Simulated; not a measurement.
# Si3Cl4: results and run times by method

Si3Cl4 has 7 atoms, and is taken here as neutral and with spin multiplicity 1. A run at the CCSD(T)/def2-SVP level (126 basis functions) needed 9.5 s, on 4 threads of an Arm Neoverse V1, building on an earlier run.

Neighbour distances: Si–Cl 2.05 to 2.12 Å, Si–Si 2.24 to 2.40 Å. Single points, computed with an electronic-structure code. Settings: no search from other starts; started from an earlier run. Each one ran with 4 threads of an Arm Neoverse V1.

| Method | Basis | Energy (hartree) | Correlation energy (hartree) | HOMO–LUMO gap (eV) | Dipole (D) | Wall time | Notes |
| --- | --- | --- | --- | --- | --- | --- | --- |
| PBE-D4 | def2-TZVP (259 functions) | −2708.33459 | – | 1.42 | 0.57 | 4.3 s | also forces |
| revPBE-D4 | def2-TZVP (259 functions) | −2709.02176 | – | 1.44 | – | 3.7 s |  |
| r²SCAN-D4 | def2-TZVP (259 functions) | −2709.30163 | – | 1.60 | – | 8.0 s |  |
| PBE0-D4 | def2-TZVP (259 functions) | −2708.54333 | – | 2.90 | – | 9.5 s |  |
| ωB97X-V | def2-TZVP (259 functions) | −2709.06117 | – | 6.69 | – | 16 s |  |
| CCSD(T) | def2-SVP (126 functions) | −2704.91420 | −0.88353 | – | – | 9.5 s | 35 frozen orbitals |

No ratio to PBE-D4/def2-TZVP is drawn for the higher levels, since the runs differ in settings.

The CCSD(T)/def2-SVP run was launched with `dft run in.yaml --threads 4 --pin off --events-out ev --progress --plain --max-ram 4787MiB`.

Times are wall-clock times, each measured once on a shared host, where other jobs can slow it. The times of the program are those of a development build of December 2026. The results hold for the settings shown, and need not be converged.
